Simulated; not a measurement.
# What PBE and RPA@PBE cost for C6H12

C6H12 has 18 atoms, and is taken here with a charge of −1 and with spin multiplicity 2. A run at the RPA@PBE/def2-SVP level (144 basis functions) needed 15 s, on 4 threads of an Arm Neoverse V2. Every run below took under five minutes.

Neighbour distances: C–C 1.52 Å, C–H 1.09 to 1.10 Å. Single points, computed with an electronic-structure code.

| Method | Basis | Energy (hartree) | Correlation energy (hartree) | Wall time | Hardware | Notes |
| --- | --- | --- | --- | --- | --- | --- |
| B97M-V | 3-21G (78 functions) | −234.45273 | – | 22 s | 4 threads, Arm Neoverse V2 | unrestricted |
| MP2 | def2-TZVPP (354 functions) | −235.23168 | −1.07543 | 1.7 min | 4 threads, Arm Neoverse V1 | 6 frozen orbitals; restricted open-shell; density fitting |
| RPA@PBE | def2-SVP (144 functions) | −235.30434 | −1.47330 | 15 s | 4 threads, Arm Neoverse V2 | 6 frozen orbitals; unrestricted; density fitting |

No ratio to B97M-V/3-21G is drawn for MP2/def2-TZVPP or RPA@PBE/def2-SVP, since the runs differ in hardware or settings.

Another geometry was used too. Neighbour distances: C–C 1.52 to 1.53 Å, C–H 1.09 to 1.10 Å. Single points, run with an electronic-structure code. Settings: unrestricted.

| Method | Basis | Energy (hartree) | Wall time | Hardware | Notes |
| --- | --- | --- | --- | --- | --- |
| ωB97X-V | x2c-TZVPPall (354 functions) | −235.87667 | 16 s | 1 × NVIDIA H100 + 2 threads, AMD EPYC 7R13 (Zen 3) |  |
| PBE-QIDH | 6-31G (78 functions) | −235.12442 | 31 s | 2 threads, AMD EPYC 7R13 (Zen 3) | 6 frozen orbitals; also forces |

No cost ratio is given, since the runs differ in hardware and settings.

Another geometry was used too. Neighbour distances: C–C 1.53 Å, C–H 1.10 to 1.11 Å. Single points, computed with an electronic-structure code. Settings: def2-TZVPD (330 functions); unrestricted; no search from other starts; started from an earlier run. Each run used 4 threads of an Arm Neoverse V1.

| Method | Energy (hartree) | Wall time |
| --- | --- | --- |
| PBE-D4 | −235.59213 | 38 s |
| HF | −234.20983 | 28 s |

No cost ratio is given, because of a start from an earlier run. The highest filled level lies above zero in at least one run, where the extra charge is then held only by the finite basis.

The RPA@PBE/def2-SVP run was launched with `dft run run.yaml --threads 4 --pin off --max-ram 12180MiB --events-out events.jsonl --progress --plain --runs-dir runs`.

Times are wall-clock times, each measured once on a host shared with other jobs, which makes it rough. Other jobs may have used the GPU too. The program was a development build of December 2026, and later builds may differ in speed. Unless noted, its times include a search for a lower state from other starts. The results hold for the settings shown, and need not be converged.
